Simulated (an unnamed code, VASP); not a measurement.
# Timings for Hg3Cd: PBE and r²SCAN

The system is a crystal of composition Hg3Cd. A run at the r²SCAN level (4 atoms, 9×9×9 k mesh) finished in 4.7 min in VASP, with 1 MPI rank on an AMD EPYC (Zen 5).

Starting cell: 4 atoms, space group Pm-3m, edges of 4.611 Å, angles of 90°, 24.52 Å³ per atom. Relaxation of cell and atoms, run with the unnamed code. Settings: plane waves to 420 eV with PAW; a 10×10×10 k mesh; no spin polarisation; PBE. Result: relaxed volume 25.85 Å³/atom, no gap.

Another cell: 4 atoms, space group Pm-3m, edges of 4.611 Å, angles of 90°, 24.51 Å³ per atom. Single point with fields on a grid, computed with VASP 6.6.1. Settings: plane waves to 550 eV with PAW (Cd, Hg); a 9×9×9 k mesh; no spin polarisation. r²SCAN took 4.7 min with 1 MPI rank on an AMD EPYC (Zen 5). Result: no gap, pressure 0.0 GPa.

The time of r²SCAN includes a first step with PBE, which took 73 s.

Each step of the r²SCAN run was launched with `mpirun -np 1 vasp_std > vasp.out`.

Times are wall-clock times, each measured once on a shared host, where other jobs can slow it. Results belong to these settings; their convergence is not shown here.
